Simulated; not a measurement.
# What LDA and CCSD(T) cost for C2H9FInP

C2H9FInP (SMILES [CH3][In-]([CH3])([F])[PH3+]) has 14 atoms, and is taken here as neutral and with spin multiplicity 1. A run at the CCSD(T)/def2-TZVPP level (311 basis functions) needed 11 min, on 8 threads of an AMD EPYC.

Neighbour distances include: In–P 2.82 Å, In–F 2.02 Å, In–C 2.14 Å, P–H 1.41 to 1.42 Å. Single points, run with an electronic-structure code. Settings: def2-TZVPP (311 functions); core potential.

| Method | Energy (hartree) | Correlation energy (hartree) | HOMO–LUMO gap (eV) | Dipole (D) | Wall time | Hardware | Notes |
| --- | --- | --- | --- | --- | --- | --- | --- |
| LDA | −710.05366 | – | 5.26 | – | 3.5 s | 8 threads, AMD EPYC |  |
| BLYP-D4 | −712.98255 | – | 5.19 | – | 4.4 s | 8 threads, AMD EPYC |  |
| B97M-V | −712.95298 | – | 5.64 | – | 15 s | 8 threads, AMD EPYC |  |
| r²SCAN-D4 | −713.02850 | – | 5.82 | 3.33 | 8.5 s | 8 threads, AMD EPYC | also forces |
| HSE06-D4 | −712.73262 | – | 6.49 | – | 7.0 s | 8 threads, AMD EPYC |  |
| PBE0-D4 | −712.75146 | – | 7.24 | – | 7.0 s | 8 threads, AMD EPYC |  |
| r²SCAN0-D4 | −712.96919 | – | 7.64 | – | 8.5 s | 8 threads, AMD EPYC |  |
| PBE-QIDH | −712.43393 | – | – | – | 12 s | 8 threads, AMD EPYC | 12 frozen orbitals |
| MP2 | −711.55702 | −1.08526 | – | – | 2.3 s | 4 threads, AMD EPYC 9R45 (Zen 5) | 12 frozen orbitals |
| RPA@PBE | −712.14467 | −1.74837 | – | – | 12 s | 8 threads, AMD EPYC | 12 frozen orbitals |
| CCSD(T) | −711.64143 | −1.16967 | – | – | 11 min | 8 threads, AMD EPYC | 12 frozen orbitals |

With matching settings and hardware, PBE-QIDH took about 3.4 times as long as LDA, RPA@PBE about 3.4 times and CCSD(T) about 180 times. No ratio to LDA is drawn for r²SCAN-D4 or MP2, since the runs differ in hardware or settings. MP2 gives 93 % of the correlation energy of CCSD(T).

The CCSD(T) run was launched with `dft run in.yaml --threads 8 --pin off --events-out ev --progress --plain --max-ram 20889MiB`.

Each time is the wall time of a single run on a host shared with other jobs, which makes it rough. The program was a development build of December 2026, and later builds may differ in speed. Unless noted, its times include a search for a lower state from other starts. The results hold for the settings shown, and need not be converged.
